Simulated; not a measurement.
# What PBEsol and r²SCAN cost for MgSnF4

The system is a crystal of composition MgSnF4. A relaxation of cell and atoms at the r²SCAN+rVV10 level (6 atoms, 6×6×6 k mesh) needed 3.0 min, on 2 threads of an Intel Xeon at 2.7 GHz. Every run below took under ten minutes.

Starting cell: 6 atoms, space group I4, edges of 5.619 Å, angles of 123.7°, 123.7° and 83.8°, 19.63 Å³ per atom. Relaxation of cell and atoms, computed with an electronic-structure code. Settings: plane waves to 500 eV with PAW; a 6×6×6 k mesh; no spin polarisation. r²SCAN+rVV10 took 3.0 min on 2 threads of an Intel Xeon at 2.7 GHz. Result: relaxed volume 18.89 Å³/atom, gap 4.61 eV.

Starting cell: 6 atoms, space group I4, edges of 5.089 Å, angles of 98.9°, 98.9° and 133.7°, 14.60 Å³ per atom. Relaxation of cell and atoms, run with an electronic-structure code. Settings: plane waves to 420 eV with PAW; a 6×6×6 k mesh; no spin polarisation. PBEsol took 6.2 min on 2 threads of an Intel Xeon at 2.7 GHz. Result: relaxed volume 19.63 Å³/atom, gap 3.85 eV.

The r²SCAN+rVV10 run was launched with `dft run input.yaml --threads 2 --pin off --max-ram 2211MiB --backend cpu --events-out ev --progress --plain --runs-dir out`.

Each time is the wall time of a single run on a shared host, where other jobs can slow it. The program was a development build of December 2026, and later builds may differ in speed. Gaps are read on the k mesh, which can miss the band edges. The results hold for the settings shown, and need not be converged.
